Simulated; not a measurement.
# The cost of calculations on BH2OF

BH2OF has 5 atoms, and is taken here as neutral and with spin multiplicity 1. A geometry optimisation at the PBE0-D4/def2-SVPD level (82 basis functions) took 26 s, on 1 thread of an Arm Neoverse V1.

Neighbour distances: B–O 1.22 Å, F–H 1.05 Å, O–H 0.95 Å. No bond of normal length joins BHO and HF, which come within 1.64 Å. Single points, computed with an electronic-structure code. Hardware for each run: 1 thread of an Intel Xeon 6975P-C (Granite Rapids).
- r²SCAN-D4 (def2-SVP, 52 functions; no search from other starts): 0.46 s; energy −200.80629 hartree, HOMO–LUMO gap 5.14 eV
- HF (STO-3G, 17 functions): 0.06 s; energy −197.27192 hartree

No ratio is drawn from the two times, since the runs differ in settings.

Neighbour distances at the start: B–O 1.30 Å, F–H 0.92 Å, O–H 0.96 Å. No bond of normal length joins BHO and HF, which come within 2.38 Å. Geometry optimisation, run with an electronic-structure code. Settings: def2-SVPD (82 functions). PBE0-D4 took 26 s on 1 thread of an Arm Neoverse V1. Result: energy −200.73940 hartree, dipole 6.25 D.

The PBE0-D4/def2-SVPD run was launched with `dft run input.yaml --threads 1 --pin off --max-ram 2048MiB --backend cpu --events-out ev --progress --plain --runs-dir out`.

Times are wall-clock times, each measured once on a host shared with other jobs, which makes it rough. The program was a development build of December 2026, and later builds may differ in speed. Unless noted, its times include a search for a lower state from other starts. Results belong to these settings; their convergence is not shown here.
